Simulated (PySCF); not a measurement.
# How long does B3LYP take for TbBr2?

TbBr2 has 3 atoms, and is taken here with a charge of +2 and with spin multiplicity 1. A run at the B3LYP level (94 basis functions) took 4.8 s in PySCF, on 2 threads of an Arm Neoverse V1, building on an earlier run. Every run below took under ten seconds.

Neighbour distances: Tb–Br 2.40 Å. Single points with forces, computed with PySCF 2.14.0. Settings: Tb lcecp-2-SVP with ECP53, Br def2-SVP (94 functions); density fitting; 7 f electrons in the core, outside the multiplicity; started from an earlier run. Hardware for each run: 2 threads of an Arm Neoverse V1.

| Method | Energy (hartree) | HOMO–LUMO gap (eV) | Wall time |
| --- | --- | --- | --- |
| B3LYP | −5190.45500 | 3.78 | 4.8 s |
| ωB97X | −5190.41967 | 8.58 | 7.1 s |

No cost ratio is given, because of a start from an earlier run.

The B3LYP run was launched with `OMP_NUM_THREADS=2 python run.py`.

Times are wall-clock times, each measured once on a shared host, where other jobs can slow it. Results belong to these settings; their convergence is not shown here.
